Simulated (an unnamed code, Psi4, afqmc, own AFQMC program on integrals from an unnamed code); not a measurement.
Timings for PH2: PBE, CCSDT(Q) and more

PH2 has 3 atoms, and is taken here as neutral and with spin multiplicity 2. A run at the CCSDT(Q)/cc-pV(Q+d)Z level (124 basis functions) finished in 20 s in the unnamed code, on one NVIDIA H100 GPU and 2 threads of an AMD EPYC 7R13 (Zen 3).

Neighbour distances: P–H 1.42 Å. Single points, computed with the unnamed code.

Method    Basis                        Energy (hartree)  Correlation energy (hartree)  Wall time  Hardware                                            Notes
PBE       cc-pV(Q+d)Z (124 functions)  −342.35690        –                             16 s       1 × NVIDIA H100 + 2 threads, AMD EPYC 7R13 (Zen 3)  unrestricted
r²SCAN    cc-pV(Q+d)Z (124 functions)  −342.49496        –                             23 s       1 × NVIDIA H100 + 2 threads, AMD EPYC 7R13 (Zen 3)  unrestricted
HF        cc-pV(Q+d)Z (124 functions)  −341.89233        –                             1.2 s      1 thread, AMD EPYC 7R13 (Zen 3)                     unrestricted
B3LYP     cc-pV(Q+d)Z (124 functions)  −342.54654        –                             6.0 s      1 × NVIDIA H100 + 2 threads, AMD EPYC 7R13 (Zen 3)  unrestricted
HSE06     cc-pV(Q+d)Z (124 functions)  −342.38254        –                             10 s       1 × NVIDIA H100 + 2 threads, AMD EPYC 7R13 (Zen 3)  unrestricted
ωB97M-V   cc-pV(Q+d)Z (124 functions)  −342.49029        –                             10 s       1 × NVIDIA H100 + 2 threads, AMD EPYC 7R13 (Zen 3)  unrestricted
B2PLYP    cc-pV(Q+d)Z (124 functions)  −342.39911        –                             10 s       1 × NVIDIA H100 + 2 threads, AMD EPYC 7R13 (Zen 3)  5 frozen orbitals; unrestricted
RPA@PBE   cc-pV(Q+d)Z (124 functions)  −342.18467        −0.30457                      9.0 s      1 × NVIDIA H100 + 2 threads, AMD EPYC 7R13 (Zen 3)  5 frozen orbitals; unrestricted
CCSD(T)   cc-pV(Q+d)Z (124 functions)  −342.07095        −0.17861                      8.5 s      1 × NVIDIA H100 + 2 threads, AMD EPYC 7R13 (Zen 3)  5 frozen orbitals; unrestricted
CCSDT(Q)  cc-pV(Q+d)Z (124 functions)  −342.07210        −0.17976                      20 s       1 × NVIDIA H100 + 2 threads, AMD EPYC 7R13 (Zen 3)  5 frozen orbitals; unrestricted
CCSDTQ    cc-pV(D+d)Z (33 functions)   −342.01419        −0.13828                      6.5 s      1 × NVIDIA H100 + 5 threads, AMD EPYC 7R13 (Zen 3)  5 frozen orbitals; unrestricted
full CI   cc-pV(D+d)Z (33 functions)   −342.01419        –                             4.0 s      1 × NVIDIA H100 + 5 threads, AMD EPYC 7R13 (Zen 3)  5 frozen orbitals; restricted open-shell

No ratio to PBE/cc-pV(Q+d)Z is drawn for the higher levels, because of different hardware or settings or searches for a lower state. CCSDT(Q)/cc-pV(Q+d)Z lies 1.15 millihartree below CCSD(T)/cc-pV(Q+d)Z. A busy host probably lengthened several of these runs.

Neighbour distances at the start: P–H 1.42 Å. Geometry optimisations, run with the unnamed code. Settings: unrestricted.

Method     Basis                      Energy (hartree)  Correlation energy (hartree)  Dipole (D)  Wall time  Hardware                                                Notes
PBE-D4     def2-TZVPP (70 functions)  −342.34954        –                             0.58        13 s       1 thread, Intel Xeon at 2.5 GHz (Skylake/Cascade Lake)
r²SCAN-D4  def2-TZVPP (70 functions)  −342.48610        –                             0.64        15 s       1 thread, Intel Xeon at 2.5 GHz (Skylake/Cascade Lake)
B3LYP-D4   def2-TZVPP (70 functions)  −342.53879        –                             0.56        10 s       1 thread, Intel Xeon at 2.5 GHz (Skylake/Cascade Lake)
B2PLYP     def2-TZVPP (70 functions)  −342.38665        –                             –           34 s       1 thread, Intel Xeon at 2.5 GHz (Skylake/Cascade Lake)  5 frozen orbitals
MP2        def2-TZVPP (70 functions)  −342.01996        −0.13735                      –           16 s       1 thread, Intel Xeon at 2.5 GHz (Skylake/Cascade Lake)  5 frozen orbitals
CCSD(T)    cc-pV(T+d)Z                −342.05855        −0.16976                      –           16 s       2 threads, Arm Neoverse V2                              5 frozen orbitals

No ratio to PBE-D4/def2-TZVPP is drawn for the higher levels, because of different hardware or settings or possibly different numbers of steps. A busy host probably lengthened the run of PBE-D4/def2-TZVPP.

Another geometry was used too. Neighbour distances: P–H 1.43 Å. Single point, run with afqmc (an in-house AFQMC program). Settings: def2-TZVP (49 functions); unrestricted; 7 correlated electrons; integrals made beforehand. AFQMC/CISD (phaseless, with the CISD trial state; statistical error 0.07 millihartree) result: energy −342.04519 hartree.

Neighbour distances: P–H 1.42 Å. Single points, computed with Psi4 1.11. Settings: cc-pVTZ (62 functions); unrestricted.

Method   Energy (hartree)  Correlation energy (hartree)  Dipole (D)  Notes
PBE      −342.35174        –                             0.62        also forces
TPSS     −342.54499        –                             0.63        also forces
HF       −341.88685        –                             0.64        also forces
PBE0     −342.38489        –                             0.65        also forces
B2PLYP   −342.39072        –                             –           5 frozen orbitals; density fitting for correlation
MP2      −342.02420        −0.13735                      –           5 frozen orbitals
MP3      −342.04703        −0.16018                      –           5 frozen orbitals
CCSD(T)  −342.05653        −0.16968                      –           5 frozen orbitals

MP2 gives 81 % of the correlation energy of CCSD(T).

The CCSDT(Q)/cc-pV(Q+d)Z run was launched with:
    dft run in.yaml --threads 2 --pin off --events-out ev --progress --plain --max-ram 24576MiB --backend cuda --devices 0, --max-vram 18GiB

Each time is the wall time of a single run on a host shared with other jobs, which makes it rough. Other jobs may have used the GPU too. The times of the unnamed code are those of a development build of December 2026. Unless noted, its times include a search for a lower state from other starts. The results hold for the settings shown, and need not be converged.
